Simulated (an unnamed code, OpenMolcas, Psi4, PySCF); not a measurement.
How long does CCSD(T) take for TlCl?

TlCl (SMILES [Cl][Tl]) has 2 atoms, and is taken here as neutral and with spin multiplicity 3, which need not be its ground state. A run at the CCSD(T)/def2-TZVPP level (92 basis functions) needed 41 s in the unnamed code, on 1 thread of an Arm Neoverse V1.

Neighbour distances: Tl–Cl 2.48 Å. Single points, run with the unnamed code. Settings: def2-TZVPP (92 functions); unrestricted; core potential. Hardware for each run: 1 thread of an Arm Neoverse V1.

Method    Energy (hartree)  Correlation energy (hartree)  Wall time  Notes
PBE       −632.50877        –                             26 s
SVWN5     −630.93803        –                             17 s
r²SCAN    −632.71106        –                             66 s
HF        −630.98187        –                             6.3 s
B3LYP     −632.73975        –                             17 s
PBE0      −632.50825        –                             16 s
ωB97M-V   −632.55547        –                             86 s
PBE-QIDH  −632.19410        –                             16 s       9 frozen orbitals
MP2       −631.49690        −0.51503                      14 s       9 frozen orbitals
RPA@PBE   −631.69105        −0.74269                      47 s       9 frozen orbitals
CCSD(T)   −631.51156        −0.52968                      41 s       9 frozen orbitals

No ratio to PBE is drawn for the higher levels, because of different settings or searches for a lower state. MP2 gives 97 % of the correlation energy of CCSD(T).

The geometry is the same as above. Single points, computed with Psi4 1.11. Settings: def2-TZVPP (92 functions); unrestricted; core potential.

Method      Energy (hartree)  Correlation energy (hartree)  Dipole (D)  Notes
BLYP        −632.64247        –                             1.12
r²SCAN      −632.71135        –                             1.49        also forces
HF          −630.98187        –                             2.08        also forces
ωB97X-V     −632.55273        –                             1.64
DSD-PBEP86  −631.97351        –                             –           9 frozen orbitals; density fitting for correlation
MP2         −631.49690        −0.51503                      –           9 frozen orbitals
MP3         −631.48779        −0.50592                      –           9 frozen orbitals
CCSD        −631.49575        −0.51388                      –           9 frozen orbitals

MP2 gives 100 % of the correlation energy of CCSD.

The geometry is the same as above. Single points, run with PySCF 2.14.0. Settings: def2-TZVPP (92 functions); unrestricted; core potential. Hardware for each run: 1 thread of an Arm Neoverse V1.

Method   Energy (hartree)  Correlation energy (hartree)  Dipole (D)  Notes
PBE      −632.50877        –                             1.25
r²SCAN   −632.71107        –                             1.49
PBE0     −632.50825        –                             1.49
B2PLYP   −632.26432        –                             –           9 frozen orbitals
CCSD(T)  −631.51156        −0.52968                      –           9 frozen orbitals

The geometry is the same as above. Single points, computed with OpenMolcas 26.06. Settings: def2-TZVPP (92 functions); unrestricted; core potential. Each run used 1 thread of an Arm Neoverse V2.

Method  Energy (hartree)  Dipole (D)
PBE     −632.50877        1.25
r²SCAN  −632.71112        1.49
HF      −630.98187        2.08
B3LYP   −632.73975        1.30

The CCSD(T) (unnamed code) run was launched with:
    dft run run.yaml --threads 1 --pin off --max-ram 3480MiB --events-out events.jsonl --progress --plain --runs-dir runs

Each time is the wall time of a single run on a host shared with other jobs, which makes it rough. The times of the unnamed code are those of a development build of December 2026. Unless noted, its times include a search for a lower state from other starts. Results belong to these settings; their convergence is not shown here.
